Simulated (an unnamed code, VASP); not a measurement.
# Ti3S2 at 4 levels of theory: results, times and hardware

The system is a crystal of composition Ti3S2. A run at the HSE06 level (5 atoms, 4×4×4 k mesh) finished in 63 s in the unnamed code, on one NVIDIA H100 GPU and 2 threads of an AMD EPYC 7R13 (Zen 3).

Cell: 5 atoms, space group R32, edges of 4.505 Å, angles of 74.1°, 16.51 Å³ per atom. Single points with forces and stress, run with the unnamed code. Settings: no spin polarisation.

| Method | Basis | k mesh | Gap (eV) | Pressure (GPa) | Largest force (eV/Å) | Wall time | Hardware | Notes |
| --- | --- | --- | --- | --- | --- | --- | --- | --- |
| PBE | PAW, 420 eV | 6×6×6 | none | 0.3 | 0.034 | 5.8 s | 2 threads, Intel Xeon at 2.5 GHz (Skylake/Cascade Lake) | also fields on a grid |
| r²SCAN | PAW, 500 eV | 6×6×6 | none | −0.4 | 0.049 | 24 s | 2 threads, Intel Xeon Platinum 8488C (Sapphire Rapids) | also bands on a path |
| HSE06 | PAW, 420 eV | 4×4×4 | none | −3.4 | 0.095 | 63 s | 1 × NVIDIA H100 + 2 threads, AMD EPYC 7R13 (Zen 3) | also bands on a path |
| PBE0 | PAW, 420 eV | 4×4×4 | 0.56 | −3.6 | 0.032 | 36 s | 1 × NVIDIA H100 + 2 threads, AMD EPYC 7R13 (Zen 3) |  |

No ratio to PBE is drawn for r²SCAN, HSE06 or PBE0, since the runs differ in hardware and settings.

The starting cell is the same as above. Relaxations of cell and atoms, run with VASP 6.6.1. Settings: plane waves to 600 eV with PAW (S, Ti_sv); a 6×6×6 k mesh; no spin polarisation.

| Method | Relaxed volume (Å³/atom) | Gap (eV) |
| --- | --- | --- |
| PBE | 16.56 | none |
| r²SCAN | 16.51 | none |

The cell relaxes to 16.51 Å³ per atom with r²SCAN, against 16.56 with PBE.

Each step of the r²SCAN (VASP) run was launched with `mpirun -np 1 vasp_std > vasp.out`.

Each time is the wall time of a single run on a shared host, where other jobs can slow it. Other jobs may have used the GPU too. The times of the unnamed code are those of a development build of December 2026. Gaps are read on the k mesh, which can miss the band edges. The results hold for the settings shown, and need not be converged.
